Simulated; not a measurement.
# The cost of calculations on C2H3Mg

C2H3Mg has 6 atoms, and is taken here with a charge of −1 and with spin multiplicity 1. A run at the CCSD(T)/def2-TZVPPD level (160 basis functions) needed 47 s, on 2 threads of an Intel Xeon at 2.5 GHz (Skylake/Cascade Lake). Every run below took under a minute.

Neighbour distances: Mg–C 2.23 Å, C–C 1.34 Å, C–H 1.09 to 1.10 Å. Single points, run with an electronic-structure code. Hardware for each run: 2 threads of an Intel Xeon at 2.5 GHz (Skylake/Cascade Lake).

| Method | Basis | Energy (hartree) | Correlation energy (hartree) | HOMO–LUMO gap (eV) | Wall time | Notes |
| --- | --- | --- | --- | --- | --- | --- |
| PBE0 | def2-TZVPD (136 functions) | −277.87515 | – | 2.47 | 4.8 s | also forces |
| CCSD(T) | def2-TZVPPD (160 functions) | −277.65182 | −0.58859 | – | 47 s | 3 frozen orbitals |

No ratio is drawn from the two times, since the runs differ in settings. The highest filled level lies above zero in at least one run, where the extra charge is then held only by the finite basis.

Another geometry was used too. Neighbour distances: Mg–C 2.27 Å, C–C 1.35 Å, C–H 1.10 to 1.15 Å. Single point, computed with an electronic-structure code. Settings: def2-SVPD (85 functions); no search from other starts. r²SCAN-D4 took 2.5 s on 2 threads of an Intel Xeon at 2.5 GHz (Skylake/Cascade Lake). Result: energy −277.83245 hartree.

The CCSD(T)/def2-TZVPPD run was launched with `dft run input.yaml --threads 2 --pin off --max-ram 4350MiB --events-out events.jsonl --progress --plain --runs-dir runs`.

Times are wall-clock times, each measured once on a host shared with other jobs, which makes it rough. The program was a development build of December 2026, and later builds may differ in speed. Unless noted, its times include a search for a lower state from other starts. The results hold for the settings shown, and need not be converged.
